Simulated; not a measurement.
# KI2 at 9 levels of theory: results, times and hardware

KI2 has 3 atoms, and is taken here with a charge of −1 and with spin multiplicity 1. A run at the CCSD(T)/def2-TZVPPD level (154 basis functions) took 15 s, on 4 threads of an AMD EPYC 7B13 (Zen 3), building on an earlier run.

Neighbour distances: K–I 3.26 Å. Single points, run with an electronic-structure code. Settings: no search from other starts; core potential; started from an earlier run. Each run used 4 threads of an AMD EPYC 7B13 (Zen 3).

| Method | Basis | Energy (hartree) | Correlation energy (hartree) | HOMO–LUMO gap (eV) | Wall time | Notes |
| --- | --- | --- | --- | --- | --- | --- |
| PBE-D4 | def2-TZVPD (154 functions) | −1195.32964 | – | 3.42 | 1.4 s |  |
| r²SCAN-D4 | def2-TZVPD (154 functions) | −1195.77438 | – | 4.17 | 2.3 s |  |
| HF | def2-TZVPD (154 functions) | −1192.71261 | – | 8.21 | 1.5 s |  |
| CAM-B3LYP-D4 | def2-TZVPD (154 functions) | −1195.61504 | – | 6.48 | 2.5 s |  |
| PBE0-D4 | def2-TZVPD (154 functions) | −1195.43461 | – | 4.89 | 2.2 s |  |
| r²SCAN0-D4 | def2-TZVPD (154 functions) | −1195.72967 | – | 5.35 | 2.8 s |  |
| MP2 | def2-TZVPD (154 functions) | −1193.87879 | −1.16615 | – | 1.8 s | 13 frozen orbitals |
| RPA@PBE | def2-TZVPD (154 functions) | −1194.18018 | −1.48938 | – | 3.3 s | 13 frozen orbitals |
| CCSD(T) | def2-TZVPPD (154 functions) | −1193.85509 | −1.14245 | – | 15 s | 13 frozen orbitals |

No ratio to PBE-D4/def2-TZVPD is drawn for the higher levels, because of different settings or a start from an earlier run.

The CCSD(T)/def2-TZVPPD run was launched with `dft run in.yaml --threads 4 --pin off --events-out ev --progress --plain --max-ram 3916MiB`.

Each time is the wall time of a single run on a host shared with other jobs, which makes it rough. The program was a development build of December 2026, and later builds may differ in speed. The results hold for the settings shown, and need not be converged.
